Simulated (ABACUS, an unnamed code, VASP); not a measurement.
Ta: results and run times by method

The system is a crystal of composition Ta. A relaxation of cell and atoms at the B3LYP level (1 atom, 6×6×6 k mesh) needed 46 s in the unnamed code, on 2 threads of an Intel Xeon at 2.7 GHz.

Starting cell: 1 atom, space group Im-3m, edges of 2.860 Å, angles of 109.5°, 18.01 Å³ per atom. Relaxations of cell and atoms, run with the unnamed code. Settings: no spin polarisation.

Method  Basis        k mesh    Relaxed volume (Å³/atom)  Gap (eV)  Wall time  Hardware                          Notes
PBE     PAW, 420 eV  11×11×11  18.25                     none      2.5 s      2 threads, Intel Xeon at 2.7 GHz
r²SCAN  PAW, 500 eV  11×11×11  18.02                     none      4.1 s      2 threads, Arm Neoverse V2
HF      PAW, 420 eV  6×6×6     19.54                     none      51 s       2 threads, Intel Xeon at 2.7 GHz
B3LYP   PAW, 420 eV  6×6×6     18.86                     none      46 s       2 threads, Intel Xeon at 2.7 GHz
HSE06   PAW, 420 eV  6×6×6     18.43                     none      28 s       2 threads, Intel Xeon at 2.7 GHz
PBE0    PAW, 420 eV  6×6×6     18.38                     none      39 s       2 threads, Intel Xeon at 2.7 GHz  also fields on a grid

No ratio to PBE is drawn for the higher levels, since the runs differ in hardware or settings.

The cell is the same as at the start above. Single points, computed with VASP 6.6.1. Settings: plane waves to 520 eV with PAW (Ta_pv); no spin polarisation.

Method  k mesh  Gap (eV)  Pressure (GPa)  Hardware                                                 Notes
PBE     8×8×8   none      1.1             1 MPI rank, Intel Xeon 6975P-C (Granite Rapids)
r²SCAN  8×8×8   none      −1.4            1 MPI rank, Intel Xeon 6975P-C (Granite Rapids)
HF      6×6×6   none      12.2            1 MPI rank, Intel Xeon Platinum 8488C (Sapphire Rapids)  also fields on a grid
HSE06   6×6×6   none      3.5             1 MPI rank, Intel Xeon Platinum 8488C (Sapphire Rapids)  also fields on a grid

Another cell: 1 atom, space group Im-3m, edges of 2.843 Å, angles of 109.5°, 17.68 Å³ per atom. Single points with forces and populations, run with the unnamed code. Settings: a 13×13×13 k mesh; no spin polarisation.

Method  Basis        Gap (eV)  Wall time  Hardware
PBE     PAW, 420 eV  none      3.4 s      1 × NVIDIA H100 + 2 threads, AMD EPYC 7R13 (Zen 3)
r²SCAN  PAW, 500 eV  none      2.2 s      1 × NVIDIA GB300 + 8 threads, Arm Neoverse V2
PBE0    PAW, 420 eV  none      24 s       1 × NVIDIA H100 + 2 threads, AMD EPYC 7R13 (Zen 3)

No ratio to PBE is drawn for r²SCAN or PBE0, because of different hardware or settings or a GPU on a shared host.

Cell: 1 atom, space group Im-3m, edges of 2.860 Å, angles of 109.5°, 18.01 Å³ per atom. Single points with stress, run with ABACUS 3.10.1. Settings: no spin polarisation.

Method  Basis                                      k mesh  Gap (eV)  Pressure (GPa)  Hardware
BLYP    PseudoDojo NC SR 0.5 PBE standard, 789 eV  9×9×9   none      8.2             4 MPI ranks, Intel Xeon Platinum 8488C (Sapphire Rapids)
M06-L   SG15 ONCV 1.2 PBE, 939 eV                  7×7×7   none      −11.1           4 MPI ranks, Intel Xeon 6975P-C (Granite Rapids)

The B3LYP run was launched with:
    dft run input.yaml --threads 2 --pin off --max-ram 5632MiB --backend cpu --events-out ev --progress --plain --runs-dir out

Each time is the wall time of a single run on a shared host, where other jobs can slow it. Other jobs may have used the GPU too. The unnamed code was a development build of December 2026, and later builds may differ in speed. The results hold for the settings shown, and need not be converged.
